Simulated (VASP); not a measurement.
# Timings for Be3Zn3O6: PBEsol and HSE06

The system is an interface cell of composition Be3Zn3O6. A run at the HSE06 level (12 atoms, 4×4×1 k mesh) needed 38 min in VASP, with 1 MPI rank on an Intel Xeon Platinum 8481C (Sapphire Rapids).

Cell: 12 atoms, edges of 2.693, 2.693 and 15.505 Å, angles of 90°, 90° and 120°. Single points with forces and stress, run with VASP 6.6.1. Settings: plane waves to 520 eV with PAW (Be, O, Zn); no spin polarisation. Each run used 1 MPI rank on an Intel Xeon Platinum 8481C (Sapphire Rapids).

| Method | k mesh | Gap (eV) | Largest force (eV/Å) | Wall time | Notes |
| --- | --- | --- | --- | --- | --- |
| PBEsol | 6×6×1 | none | 0.141 | 59 s | also fields on a grid |
| HSE06 | 4×4×1 | 0.74 | 0.492 | 38 min | PRECFOCK = Fast |

No ratio is drawn from the two times, since the runs differ in settings. The time of HSE06 includes a first step with PBE, which took 41 s.

Each step of the HSE06 run was launched with `mpirun -np 1 vasp_std > vasp.out`.

Each time is the wall time of a single run on a host shared with other jobs, which makes it rough. Gaps lie between the cell's highest filled and lowest empty level on the k mesh. The 6×6×1 mesh is coarse, and a denser one would cost more. Results belong to these settings; their convergence is not shown here.
